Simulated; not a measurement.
# Na3Cl2 at 7 levels of theory: results, times and hardware

Na3Cl2 has 5 atoms, and is taken here as neutral and with spin multiplicity 2. A run at the CCSD(T)/def2-SVP level (81 basis functions) finished in 7.0 s, on 4 threads of an Arm Neoverse V2, building on an earlier run. Every run below took under a minute.

Neighbour distances: Na–Cl 2.48 to 2.72 Å, Na–Na 3.32 to 3.40 Å. Single points, computed with an electronic-structure code. Settings: unrestricted; no search from other starts; started from an earlier run. Each run used 4 threads of an Arm Neoverse V2.

| Method | Basis | Energy (hartree) | Correlation energy (hartree) | Dipole (D) | Wall time | Notes |
| --- | --- | --- | --- | --- | --- | --- |
| PBE-D4 | def2-TZVP (170 functions) | −1406.79389 | – | 3.67 | 2.9 s | also forces |
| r²SCAN-D4 | def2-TZVP (170 functions) | −1407.37204 | – | – | 6.5 s |  |
| B3LYP-D4 | def2-TZVP (170 functions) | −1407.59780 | – | – | 3.5 s |  |
| PBE0-D4 | def2-TZVP (170 functions) | −1406.91443 | – | – | 3.8 s |  |
| ωB97M-V | def2-TZVP (170 functions) | −1407.42328 | – | – | 12 s |  |
| MP2 | def2-TZVP (170 functions) | −1405.70919 | −0.89237 | – | 2.3 s | 13 frozen orbitals |
| CCSD(T) | def2-SVP (81 functions) | −1404.65686 | −0.31622 | – | 7.0 s | 13 frozen orbitals |

No ratio to PBE-D4/def2-TZVP is drawn for the higher levels, since the runs differ in settings.

The CCSD(T)/def2-SVP run was launched with `dft run in.yaml --threads 4 --pin off --events-out ev --progress --plain --max-ram 4787MiB`.

Times are wall-clock times, each measured once on a shared host, where other jobs can slow it. The program was a development build of December 2026, and later builds may differ in speed. Results belong to these settings; their convergence is not shown here.
